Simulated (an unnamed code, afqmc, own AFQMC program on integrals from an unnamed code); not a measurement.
The cost of calculations on CH5

CH5 has 6 atoms, and is taken here as neutral and with spin multiplicity 2. A run at the CCSDT(Q)/cc-pVTZ level (100 basis functions) took 9.0 s in the unnamed code, on one NVIDIA H100 GPU and 2 threads of an AMD EPYC 7R13 (Zen 3).

Neighbour distances: C–H 1.08 to 1.09 Å. No bond of normal length joins H and CH4, which come within 0.98 Å. The geometry need not be a minimum. Single points, run with the unnamed code.

Method         Basis                       Energy (hartree)  Correlation energy (hartree)  Wall time  Hardware                                            Notes
PBE            cc-pVTZ (100 functions)     −40.91965         –                             2.1 s      1 × NVIDIA H100 + 2 threads, AMD EPYC 7R13 (Zen 3)  unrestricted
r²SCAN         cc-pVTZ (100 functions)     −40.95908         –                             1.4 s      1 × NVIDIA H100 + 2 threads, AMD EPYC 7R13 (Zen 3)  unrestricted
HF             cc-pVTZ (100 functions)     −40.64144         –                             0.30 s     1 thread, AMD EPYC 7R13 (Zen 3)                     unrestricted
B3LYP          cc-pVTZ (100 functions)     −40.99517         –                             1.5 s      1 × NVIDIA H100 + 2 threads, AMD EPYC 7R13 (Zen 3)  unrestricted
PBE0           cc-pVTZ (100 functions)     −40.92835         –                             1.5 s      1 × NVIDIA H100 + 2 threads, AMD EPYC 7R13 (Zen 3)  unrestricted
ωB97M-V        cc-pVTZ (100 functions)     −40.93453         –                             1.6 s      1 × NVIDIA H100 + 2 threads, AMD EPYC 7R13 (Zen 3)  unrestricted
B2PLYP         cc-pVTZ (100 functions)     −40.93562         –                             2.5 s      1 × NVIDIA H100 + 2 threads, AMD EPYC 7R13 (Zen 3)  1 frozen orbital; unrestricted
MP2            def2-mTZVP (34 functions)   −40.79701         −0.16613                      0.18 s     1 thread, Arm Neoverse V1                           no frozen orbitals; unrestricted
RPA@PBE        cc-pVTZ (100 functions)     −41.02818         −0.39904                      1.6 s      1 × NVIDIA H100 + 2 threads, AMD EPYC 7R13 (Zen 3)  1 frozen orbital; unrestricted
MRCISD+Q(3,3)  cc-pVDZ (39 functions)      −40.82855         –                             0.51 s     1 thread, Arm Neoverse V1                           frozen core; restricted open-shell
CCSD(T)        cc-pVTZ (100 functions)     −40.88485         −0.24340                      1.9 s      1 × NVIDIA H100 + 2 threads, AMD EPYC 7R13 (Zen 3)  1 frozen orbital; unrestricted
CCSD(T)        def2-QZVPP (207 functions)  −40.89872         −0.25358                      4.3 s      1 × NVIDIA H100 + 1 thread, AMD EPYC 7R13 (Zen 3)   1 frozen orbital; unrestricted
CCSDT          cc-pVDZ (39 functions)      −40.82955         −0.20441                      4.6 s      1 thread, Arm Neoverse V1                           1 frozen orbital; unrestricted
CCSDT(Q)       cc-pVTZ (100 functions)     −40.88559         −0.24415                      9.0 s      1 × NVIDIA H100 + 2 threads, AMD EPYC 7R13 (Zen 3)  1 frozen orbital; unrestricted
CCSDTQ         6-31G (19 functions)        −40.72853         −0.13403                      27 s       1 thread, Arm Neoverse V1                           1 frozen orbital; restricted open-shell
full CI        6-31G (19 functions)        −40.72855         –                             80 s       1 thread, Arm Neoverse V1                           1 frozen orbital; restricted open-shell

No ratio to PBE/cc-pVTZ is drawn for the higher levels, because of different hardware or settings or searches for a lower state. CCSDT(Q)/cc-pVTZ lies 0.74 millihartree below CCSD(T)/cc-pVTZ. A busy host probably lengthened several of these runs.

The geometry is the same as above. Single point, computed with afqmc (an in-house AFQMC program). Settings: cc-pVTZ (100 functions); unrestricted; 9 correlated electrons; integrals made beforehand. AFQMC/CISD (phaseless, with the CISD trial state; statistical error 0.15 millihartree) result: energy −40.88570 hartree.

The CCSDT(Q)/cc-pVTZ run was launched with:
    dft run in.yaml --threads 2 --pin off --events-out ev --progress --plain --max-ram 16896MiB --backend cuda --devices 0, --max-vram 18GiB

Each time is the wall time of a single run on a shared host, where other jobs can slow it. Other jobs may have used the GPU too. The times of the unnamed code are those of a development build of December 2026. Unless noted, its times include a search for a lower state from other starts. Results belong to these settings; their convergence is not shown here.
